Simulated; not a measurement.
# CH2BeCl: results and run times by method

CH2BeCl (SMILES [Be]1[CH2][Cl]->1) has 5 atoms, and is taken here as neutral and with spin multiplicity 2. A run at the r²SCAN-D4/def2-SVP level (51 basis functions) finished in 1.6 s, on 1 thread of an Arm Neoverse V2. Every run below took under ten seconds.

Neighbour distances: C–Cl 1.80 Å, Be–Cl 2.00 Å, Be–C 1.73 Å, C–H 1.09 Å. Single points, computed with an electronic-structure code. Settings: unrestricted. Each run used 1 thread of an Arm Neoverse V2.
- r²SCAN-D4 (def2-SVP, 51 functions; no search from other starts): 1.6 s; energy −513.92172 hartree
- HF (STO-3G, 21 functions): 0.08 s; energy −507.52358 hartree

No ratio is drawn from the two times, since the runs differ in settings.

The r²SCAN-D4/def2-SVP run was launched with `dft run input.yaml --threads 1 --pin off --max-ram 2610MiB --events-out events.jsonl --progress --plain --runs-dir runs`.

Each time is the wall time of a single run on a host shared with other jobs, which makes it rough. The times of the program are those of a development build of December 2026. Unless noted, its times include a search for a lower state from other starts. Results belong to these settings; their convergence is not shown here.
